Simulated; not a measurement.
# What PBE and HSE06 cost for SiO2

The system is a crystal of composition SiO2. A run at the HSE06 level (12 atoms, 2×4×4 k mesh) took 28 s, on one NVIDIA H100 GPU and 2 threads of an AMD EPYC 7R13 (Zen 3). Every run below took under five minutes.

Cell: 12 atoms, space group Ama2, edges of 8.296, 5.051 and 5.051 Å, angles of 121°, 90° and 90°, 15.12 Å³ per atom. Single points with forces, stress and bands on a path, run with an electronic-structure code. Settings: no spin polarisation. Each one ran with one NVIDIA H100 GPU and 2 threads of an AMD EPYC 7R13 (Zen 3).
- PBE (plane waves to 420 eV with PAW; 4×6×6 mesh): 2.6 s; gap 5.79 eV, pressure 4.4 GPa, largest force 0.273 eV/Å
- r²SCAN (plane waves to 500 eV with PAW; 4×6×6 mesh): 3.0 s; gap 6.41 eV, pressure 0.0 GPa, largest force 0.002 eV/Å
- HSE06 (plane waves to 420 eV with PAW; 2×4×4 mesh): 28 s; gap 7.56 eV, pressure 0.0 GPa, largest force 0.060 eV/Å
- PBE0 (plane waves to 420 eV with PAW; 2×4×4 mesh; also fields on a grid): 32 s; gap 8.32 eV, pressure −0.1 GPa, largest force 0.066 eV/Å

No ratio to PBE is drawn for r²SCAN, HSE06 or PBE0, since the runs differ in settings.

Starting cell: 12 atoms, space group Ama2, edges of 8.277, 5.055 and 5.055 Å, angles of 121.2°, 90° and 90°, 15.07 Å³ per atom. Relaxations of cell and atoms, computed with an electronic-structure code. Settings: a 4×6×6 k mesh; no spin polarisation. Each one ran with 4 threads of an Arm Neoverse V1.
- PBE-D3(BJ) (plane waves to 420 eV with PAW): 70 s; relaxed volume 14.92 Å³/atom, gap 5.76 eV
- r²SCAN (plane waves to 500 eV with PAW): 80 s; relaxed volume 15.12 Å³/atom, gap 6.41 eV

No cost ratio is given, since the runs differ in settings.

The r²SCAN (relaxation) run was launched with `dft run input.yaml --threads 4 --pin off --max-ram 11264MiB --backend cpu --events-out ev --progress --plain --runs-dir out`.

Times are wall-clock times, each measured once on a shared host, where other jobs can slow it. Other jobs may have used the GPU too. The program was a development build of December 2026, and later builds may differ in speed. Gaps are read on the k mesh, which can miss the band edges. The results hold for the settings shown, and need not be converged.
